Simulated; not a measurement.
# The cost of calculations on CH3AlFLiO

CH3AlFLiO (SMILES C[O+]1[Li-][Al]1[F]) has 8 atoms, and is taken here as neutral and with spin multiplicity 1. A run at the CCSD(T)/def2-TZVP level (162 basis functions) took 35 s, on 2 threads of an Arm Neoverse V2. Every run below took under a minute.

Neighbour distances include: Al–F 1.69 Å, Al–O 1.88 Å, Li–Al 2.51 Å, C–O 1.43 Å. Single points, run with an electronic-structure code. Hardware for each run: 2 threads of an Arm Neoverse V2.
- PBE0 (def2-TZVPD, 204 functions; also forces): 5.1 s; energy −464.79892 hartree, HOMO–LUMO gap 3.97 eV, dipole 6.53 D
- CCSD(T) (def2-TZVP, 162 functions; 8 frozen orbitals): 35 s; energy −464.33391 hartree, correlation energy −0.82389 hartree

No ratio is drawn from the two times, since the runs differ in settings.

Another geometry was used too. Neighbour distances include: Al–F 1.69 Å, Al–O 1.77 Å, Li–Al 2.40 Å, C–O 1.42 Å. Single point, run with an electronic-structure code. Settings: def2-SVP (84 functions); no search from other starts. r²SCAN-D4 took 1.5 s on 2 threads of an Arm Neoverse V2. Result: energy −464.65511 hartree.

The CCSD(T)/def2-TZVP run was launched with `dft run input.yaml --threads 2 --pin off --max-ram 4350MiB --events-out events.jsonl --progress --plain --runs-dir runs`.

Each time is the wall time of a single run on a host shared with other jobs, which makes it rough. The program was a development build of December 2026, and later builds may differ in speed. Unless noted, its times include a search for a lower state from other starts. Results belong to these settings; their convergence is not shown here.
